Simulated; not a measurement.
How long does CCSD(T) take for C4H6F4Si?

C4H6F4Si (SMILES CC=C(CF)[Si](F)(F)F) has 15 atoms, and is taken here as neutral and with spin multiplicity 1. A run at the CCSD(T)/def2-SVP level (160 basis functions) needed 52 s, on 4 threads of an Intel Xeon Platinum 8175M (Skylake). Every run below took under a minute.

Neighbour distances include: Si–F 1.60 to 1.61 Å, Si–C 1.83 Å, C–F 1.37 Å, C–C 1.35 to 1.51 Å. Single points, computed with an electronic-structure code. Each one ran with 4 threads of an Intel Xeon Platinum 8175M (Skylake).

Method   Basis                       Energy (hartree)  Correlation energy (hartree)  Wall time  Notes
MP2      def2-TZVPP (374 functions)  −843.87244        −1.76484                      17 s       13 frozen orbitals
CCSD(T)  def2-SVP (160 functions)    −842.75939        −1.45197                      52 s       13 frozen orbitals

No ratio is drawn from the two times, since the runs differ in settings.

Another geometry was used too. Neighbour distances include: Si–F 1.59 Å, Si–C 1.86 Å, C–F 1.38 Å, C–C 1.34 to 1.51 Å. Single point, run with an electronic-structure code. Settings: def2-SVP (160 functions); no search from other starts. r²SCAN-D4 took 1.8 s on 4 threads of an Intel Xeon Platinum 8175M (Skylake). Result: energy −844.26923 hartree.

The CCSD(T)/def2-SVP run was launched with:
    dft run input.yaml --threads 4 --pin off --max-ram 7830MiB --events-out events.jsonl --progress --plain --runs-dir runs

Each time is the wall time of a single run on a shared host, where other jobs can slow it. The program was a development build of December 2026, and later builds may differ in speed. Unless noted, its times include a search for a lower state from other starts. The results hold for the settings shown, and need not be converged.
